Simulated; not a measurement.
# Timings for NaSiNH5: PBE and PBE0

NaSiNH5 (SMILES [Na][NH2+][SiH3]) has 8 atoms, and is taken here with a charge of +1 and with spin multiplicity 1. A geometry optimisation at the PBE0-D4/def2-TZVP level (130 basis functions) took 6.0 s, on 2 threads of an AMD EPYC 9R45 (Zen 5). Every run below took under ten seconds.

Neighbour distances at the start: Si–N 1.79 Å, Na–N 2.47 Å, Si–H 1.46 to 1.47 Å, N–H 1.02 Å. Geometry optimisation, run with an electronic-structure code. Settings: def2-TZVP (130 functions). PBE0-D4 took 6.0 s on 2 threads of an AMD EPYC 9R45 (Zen 5). Result: energy −509.13069 hartree.

Neighbour distances at the start: Si–N 1.96 Å, Na–N 2.37 Å, Si–H 1.42 Å, N–H 1.02 Å. Geometry optimisation, run with an electronic-structure code. Settings: def2-SVP (72 functions). PBE-D4 took 9.5 s on 2 threads of an Arm Neoverse V1. Result: energy −508.84952 hartree.

The PBE0-D4/def2-TZVP run was launched with `dft run in.yaml --threads 2 --pin off --events-out ev --progress --plain --max-ram 4352MiB`.

Times are wall-clock times, each measured once on a shared host, where other jobs can slow it. The program was a development build of December 2026, and later builds may differ in speed. Unless noted, its times include a search for a lower state from other starts. The results hold for the settings shown, and need not be converged.
